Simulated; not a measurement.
How long does r²SCAN take for SnSiPH3?

SnSiPH3 (SMILES [SiH]1=[SnH][PH]1) has 6 atoms, and is taken here as neutral and with spin multiplicity 1. A run at the r²SCAN-D4/def2-SVP level (77 basis functions) finished in 2.0 s, on 1 thread of an Intel Xeon Platinum 8259CL (Cascade Lake).

Neighbour distances include: Sn–P 2.67 Å, Sn–Si 2.56 Å, Si–P 2.21 Å, Sn–H 1.82 Å. Single points, computed with an electronic-structure code. Each one ran with 1 thread of an Intel Xeon Platinum 8259CL (Cascade Lake).

Method     Basis                    Energy (hartree)  HOMO–LUMO gap (eV)  Wall time  Notes
r²SCAN-D4  def2-SVP (77 functions)  −846.72306        2.09                2.0 s      no search from other starts; core potential
HF         STO-3G (48 functions)    −6587.44363       –                   1.0 s

No cost ratio is given, since the runs differ in settings.

The r²SCAN-D4/def2-SVP run was launched with:
    dft run input.yaml --threads 1 --pin off --max-ram 2610MiB --events-out events.jsonl --progress --plain --runs-dir runs

Times are wall-clock times, each measured once on a shared host, where other jobs can slow it. The times of the program are those of a development build of December 2026. Unless noted, its times include a search for a lower state from other starts. The results hold for the settings shown, and need not be converged.
